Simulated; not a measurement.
# The cost of calculations on BaC2

The system is a crystal of composition BaC2. A relaxation of cell and atoms at the r²SCAN level (3 atoms, 5×5×5 k mesh) took 26 s, on 1 thread of an Intel Xeon Platinum 8259CL (Cascade Lake). Every run below took under a minute.

Starting cell: 3 atoms, space group Fm-3m, edges of 4.161 Å, angles of 60°, 16.98 Å³ per atom. Relaxation of cell and atoms, run with an electronic-structure code. Further output: fields on a grid. Settings: plane waves to 500 eV with PAW; a 5×5×5 k mesh; no spin polarisation. r²SCAN took 26 s on 1 thread of an Intel Xeon Platinum 8259CL (Cascade Lake). Result: relaxed volume 21.69 Å³/atom, no gap.

Starting cell: 3 atoms, space group Fm-3m, edges of 4.392 Å, angles of 60°, 19.97 Å³ per atom. Relaxation of cell and atoms, run with an electronic-structure code. Further output: fields on a grid. Settings: plane waves to 420 eV with PAW; a 14×14×14 k mesh; no spin polarisation. PBE took 43 s on 1 thread of an Arm Neoverse V1. Result: relaxed volume 21.52 Å³/atom, no gap.

The r²SCAN run was launched with `dft run input.yaml --threads 1 --pin off --max-ram 2560MiB --backend cpu --events-out ev --progress --plain --runs-dir out`.

Each time is the wall time of a single run on a host shared with other jobs, which makes it rough. The times of the program are those of a development build of December 2026. Results belong to these settings; their convergence is not shown here.
